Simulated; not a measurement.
# How long does HSE06 take for Hf3Si4O16?

The system is a supercell of composition Hf3Si4O16 with a charge of −4 per cell. A run at the HSE06 level (23 atoms, 1×1×1 shifted k mesh) needed 5.8 s, on one NVIDIA H100 GPU and 2 threads of an AMD EPYC 7R13 (Zen 3).

Cell: 23 atoms, edges of 6.647, 6.647 and 6.015 Å, angles of 90°, 11.55 Å³ per atom. Single points with forces, run with an electronic-structure code. Settings: no spin polarisation. Each one ran with one NVIDIA H100 GPU and 2 threads of an AMD EPYC 7R13 (Zen 3).

| Method | Basis | k mesh | Gap (eV) | Largest force (eV/Å) | Wall time |
| --- | --- | --- | --- | --- | --- |
| PBE | PAW (an earlier set), 420 eV | 2×2×2 shifted | 4.15 | 0.087 | 2.1 s |
| r²SCAN | PAW (an earlier set), 500 eV | 1×1×1 shifted | 4.65 | 0.586 | 3.1 s |
| HSE06 | PAW (an earlier set), 420 eV | 1×1×1 shifted | 5.89 | 0.779 | 5.8 s |

No ratio to PBE is drawn for r²SCAN or HSE06, since the runs differ in settings.

Each time is the wall time of a single run on a shared host, where other jobs can slow it. Other jobs may have used the GPU too. The times of the program are those of a development build of December 2026. Gaps lie between the cell's highest filled and lowest empty level on the k mesh. The 1×1×1 mesh is coarse, and a denser one would cost more. Results belong to these settings; their convergence is not shown here.
